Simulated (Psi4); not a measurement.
How long does MP4 take for C2H2FO?

C2H2FO (SMILES [O+]#CCF) has 6 atoms, and is taken here with a charge of +1 and with spin multiplicity 1. A run at the MP4/def2-SVP level (66 basis functions) took 4.5 s in Psi4, on 1 thread of an AMD EPYC 9R45 (Zen 5). Every run below took under a minute.

Neighbour distances: C–F 1.35 Å, C–O 1.11 Å, C–C 1.42 Å, C–H 1.11 Å. Single points, computed with Psi4 1.11.

Method  Basis                          Energy (hartree)  Correlation energy (hartree)  HOMO–LUMO gap (eV)  Wall time  Hardware                                               Notes
HF      d-aug-cc-pVDZ (154 functions)  −250.89922        –                             16.84               2.7 s      1 thread, Intel Xeon Platinum 8488C (Sapphire Rapids)  density fitting
B3LYP   6-31G* (60 functions)          −252.10252        –                             6.85                9.9 s      1 thread, Intel Xeon Platinum 8488C (Sapphire Rapids)  also forces
MP2     6-31G* (60 functions)          −251.43698        −0.57930                      –                   2.3 s      1 thread, Intel Xeon Platinum 8488C (Sapphire Rapids)  4 frozen orbitals
MP4     def2-SVP (66 functions)        −251.31515        −0.65428                      –                   4.5 s      1 thread, AMD EPYC 9R45 (Zen 5)                        4 frozen orbitals

No ratio to HF/d-aug-cc-pVDZ is drawn for B3LYP/6-31G*, MP2/6-31G* or MP4/def2-SVP, since the runs differ in hardware or settings.

The MP4/def2-SVP run was launched with:
    psi4 job.inp job.out -n 1

Times are wall-clock times, each measured once on a shared host, where other jobs can slow it. Results belong to these settings; their convergence is not shown here.
